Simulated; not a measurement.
# What PBEsol and HSE06 cost for Ga64GeO95

The system is a supercell of composition Ga64GeO95 with a charge of −2 per cell. A run at the HSE06 level (160 atoms, 1×1×1 shifted k mesh) finished in 2.8 min, on one NVIDIA GB300 GPU and 8 threads of an Arm Neoverse V2. Every run below took under five minutes.

Cell: 160 atoms, edges of 12.277, 12.189 and 11.621 Å, angles of 90°, 103.7° and 90°, 10.56 Å³ per atom. Single point with forces, populations and analysis of states, run with an electronic-structure code. Settings: plane waves to 420 eV with PAW; a 1×1×1 shifted k mesh; no spin polarisation; symmetry off. HSE06 took 2.8 min on one NVIDIA GB300 GPU and 8 threads of an Arm Neoverse V2. Result: gap 0.84 eV, largest force 0.224 eV/Å.

At one k point in this cell, the results of HSE06 may be off.

Starting cell: 160 atoms, edges of 12.277, 12.189 and 11.621 Å, angles of 90°, 103.7° and 90°, 10.56 Å³ per atom. Its atoms' positions may differ from those above. Relaxation of the atoms, computed with an electronic-structure code. Further output: populations. Settings: plane waves to 420 eV with PAW; a 1×1×1 shifted k mesh; no spin polarisation; symmetry off. PBEsol took 39 s on one NVIDIA GB300 GPU and 8 threads of an Arm Neoverse V2. Result: gap 0.75 eV.

The HSE06 run was launched with `dft run in.yaml --threads 8 --pin off --max-ram 118750MiB --runs-dir r --events-out ev --progress --plain --backend cuda --devices 0,`.

Times are wall-clock times, each measured once on a shared host, where other jobs can slow it. Other jobs may have used the GPU too. The times of the program are those of a development build of December 2026. Gaps lie between the cell's highest filled and lowest empty level on the k mesh. Some runs may not have reached the lowest state. The results hold for the settings shown, and need not be converged.
